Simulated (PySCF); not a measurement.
# What PBE0 and B3LYP cost for C3H9BrOSi

C3H9BrOSi (SMILES CCC(Br)[SiH2]O) has 15 atoms, and is taken here as neutral and with spin multiplicity 1. A TDDFT calculation at the B3LYP/def2-SVPD level (220 basis functions) needed 81 s in PySCF, on 1 thread of an Arm Neoverse N1.

Neighbour distances include: C–Br 1.98 Å, Si–O 1.62 Å, Si–C 1.92 Å, C–C 1.52 Å. TDDFT calculation with polarisability, computed with PySCF 2.14.0 (with in-house routines). Settings: def2-SVPD (220 functions); density fitting. B3LYP (8 singlets and 3 triplets) took 81 s on 1 thread of an Arm Neoverse N1. Result: lowest singlet excitation 5.59 eV, HOMO–LUMO gap 6.72 eV.

The geometry is the same as above. NMR calculation with field gradients, run with PySCF 2.14.0 (with in-house routines). Settings: pcSseg-1 (178 functions); density fitting. PBE0 took 50 s on 1 thread of an Arm Neoverse N1. Result: mean C shielding 151.8 ppm, mean H shielding 29.22 ppm, HOMO–LUMO gap 7.36 eV.

Each time is the wall time of a single run on a host shared with other jobs, which makes it rough. The results hold for the settings shown, and need not be converged.
